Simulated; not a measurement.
# What PBE and HSE06 cost for Ti3SiO8

The system is a crystal of composition Ti3SiO8. A run at the HSE06 level (12 atoms, 4×4×4 k mesh) finished in 1.7 min, on one NVIDIA H100 GPU and 2 threads of an AMD EPYC 7R13 (Zen 3). Every run below took under five minutes.

Cell: 12 atoms, space group P2, edges of 4.440, 4.803 and 5.359 Å, angles of 90°, 90° and 89°, 9.52 Å³ per atom. Single points with forces, stress and bands on a path, computed with an electronic-structure code. Settings: no spin polarisation. Each one ran with one NVIDIA H100 GPU and 2 threads of an AMD EPYC 7R13 (Zen 3).
- PBE (plane waves to 420 eV with PAW; 6×6×6 mesh): 16 s; gap 2.20 eV, pressure 6.2 GPa, largest force 0.109 eV/Å
- r²SCAN (plane waves to 500 eV with PAW; 6×6×6 mesh): 9.1 s; gap 2.57 eV, pressure 0.0 GPa, largest force 0.002 eV/Å
- HSE06 (plane waves to 420 eV with PAW; 4×4×4 mesh; also fields on a grid): 1.7 min; gap 3.75 eV, pressure −2.8 GPa, largest force 0.208 eV/Å
- PBE0 (plane waves to 420 eV with PAW; 4×4×4 mesh): 85 s; gap 4.51 eV, pressure −2.9 GPa, largest force 0.212 eV/Å

No ratio to PBE is drawn for r²SCAN, HSE06 or PBE0, since the runs differ in settings.

Starting cell: 12 atoms, edges of 4.477, 4.840 and 5.409 Å, angles of 90.1°, 90.1° and 89.1°, 9.77 Å³ per atom. Relaxation of cell and atoms, computed with an electronic-structure code. Settings: plane waves to 500 eV with PAW; a 6×6×4 k mesh; no spin polarisation. r²SCAN took 89 s on one NVIDIA H100 GPU and 2 threads of an AMD EPYC 7R13 (Zen 3). Result: relaxed volume 9.52 Å³/atom, gap 2.57 eV.

Times are wall-clock times, each measured once on a host shared with other jobs, which makes it rough. Other jobs may have used the GPU too. The times of the program are those of a development build of December 2026. Gaps are read on the k mesh, which can miss the band edges. The results hold for the settings shown, and need not be converged.
